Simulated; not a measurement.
BSi2NH8 at 8 levels of theory: results, times and hardware

BSi2NH8 (SMILES NB[SiH2][SiH3]) has 12 atoms, and is taken here as neutral and with spin multiplicity 1. A run at the CCSD(T)/def2-TZVPP level (258 basis functions) needed 53 s, on 4 threads of an Intel Xeon Platinum 8488C (Sapphire Rapids). Every run below took under a minute.

Neighbour distances include: Si–Si 2.34 Å, B–Si 2.01 Å, B–N 1.39 Å, Si–H 1.49 to 1.50 Å. Single points, computed with an electronic-structure code. Each one ran with 4 threads of an Intel Xeon Platinum 8488C (Sapphire Rapids).

Method     Basis                       Energy (hartree)  Correlation energy (hartree)  HOMO–LUMO gap (eV)  Dipole (D)  Wall time  Notes
PBE-D4     def2-TZVPP (258 functions)  −663.05848        –                             4.85                2.68        2.3 s      also forces
r²SCAN-D4  def2-TZVPP (258 functions)  −663.36980        –                             5.33                2.63        2.6 s      also forces
B3LYP-D4   def2-TZVPP (258 functions)  −663.54564        –                             6.50                2.60        3.0 s      also forces
PBE0-D4    def2-TZVPP (258 functions)  −663.13153        –                             6.87                –           1.5 s
ωB97X-V    def2-TZVPP (258 functions)  −663.36029        –                             11.24               –           3.7 s
B2PLYP     def2-TZVPP (258 functions)  −663.15319        –                             –                   –           3.6 s      12 frozen orbitals
MP2        def2-QZVPP (494 functions)  −662.37223        −0.61274                      –                   –           16 s       12 frozen orbitals
CCSD(T)    def2-TZVPP (258 functions)  −662.39720        −0.65946                      –                   –           53 s       12 frozen orbitals

With matching settings and hardware, r²SCAN-D4/def2-TZVPP took about 1.2 times as long as PBE-D4/def2-TZVPP, and B3LYP-D4/def2-TZVPP about 1.3 times. No ratio to PBE-D4/def2-TZVPP is drawn for the other higher levels, since the runs differ in settings.

The CCSD(T)/def2-TZVPP run was launched with:
    dft run in.yaml --threads 4 --pin off --events-out ev --progress --plain --max-ram 10444MiB

Times are wall-clock times, each measured once on a host shared with other jobs, which makes it rough. The program was a development build of December 2026, and later builds may differ in speed. Unless noted, its times include a search for a lower state from other starts. The results hold for the settings shown, and need not be converged.
